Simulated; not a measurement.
# What r²SCAN and CCSD(T) cost for C3H8F2OSi

C3H8F2OSi (SMILES COCC(F)[SiH2]F) has 15 atoms, and is taken here as neutral and with spin multiplicity 1. A run at the CCSD(T)/def2-SVP level (142 basis functions) needed 38 s, on 4 threads of an Arm Neoverse V1. Every run below took under a minute.

Neighbour distances include: Si–F 1.63 Å, Si–C 1.91 Å, C–F 1.41 Å, C–O 1.41 Å. Single points, computed with an electronic-structure code. Each one ran with 4 threads of an Arm Neoverse V1.

| Method | Basis | Energy (hartree) | Correlation energy (hartree) | Wall time | Notes |
| --- | --- | --- | --- | --- | --- |
| MP2 | def2-TZVPP (340 functions) | −682.51977 | −1.37154 | 10 s | 11 frozen orbitals |
| CCSD(T) | def2-SVP (142 functions) | −681.72450 | −1.15864 | 38 s | 11 frozen orbitals |

No ratio is drawn from the two times, since the runs differ in settings.

Another geometry was used too. Neighbour distances include: Si–F 1.61 Å, Si–C 1.92 Å, C–F 1.40 Å, C–O 1.41 Å. Single point, computed with an electronic-structure code. Settings: def2-SVP (142 functions); no search from other starts. r²SCAN-D4 took 2.7 s on 4 threads of an Arm Neoverse V1. Result: energy −682.94316 hartree.

The CCSD(T)/def2-SVP run was launched with `dft run input.yaml --threads 4 --pin off --max-ram 7830MiB --events-out events.jsonl --progress --plain --runs-dir runs`.

Times are wall-clock times, each measured once on a shared host, where other jobs can slow it. The times of the program are those of a development build of December 2026. Unless noted, its times include a search for a lower state from other starts. The results hold for the settings shown, and need not be converged.
